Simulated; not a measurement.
# Fe3GeTe2: results and run times by method

The system is a crystal of composition Fe3GeTe2. A relaxation of cell and atoms at the r²SCAN level (12 atoms, 12×12×3 k mesh) took 7.3 min, on 4 threads of an Intel Xeon 6975P-C (Granite Rapids). Every run below took under ten minutes.

Starting cell: 12 atoms, space group P6_3/mmc, edges of 3.978, 3.978 and 16.281 Å, angles of 90°, 90° and 120°, 18.59 Å³ per atom. Relaxations of cell and atoms, computed with an electronic-structure code. Further output: populations. Settings: a 12×12×3 k mesh; spin-polarised.

| Method | Basis | Relaxed volume (Å³/atom) | Gap (eV) | Net moment (μB) | Wall time | Hardware |
| --- | --- | --- | --- | --- | --- | --- |
| PBE | PAW, 420 eV | 20.32 | none | 12.62 | 4.5 min | 4 threads, AMD EPYC 7R13 (Zen 3) |
| r²SCAN | PAW, 500 eV | 20.24 | none | 14.13 | 7.3 min | 4 threads, Intel Xeon 6975P-C (Granite Rapids) |

No cost ratio is given, since the runs differ in hardware and settings.

The r²SCAN run was launched with `dft run input.yaml --threads 4 --pin off --max-ram 10240MiB --backend cpu --events-out ev --progress --plain --runs-dir out`.

Times are wall-clock times, each measured once on a shared host, where other jobs can slow it. The times of the program are those of a development build of December 2026. With spin, its times can include a search for a lower state. Some runs may not have reached the lowest state. Results belong to these settings; their convergence is not shown here.
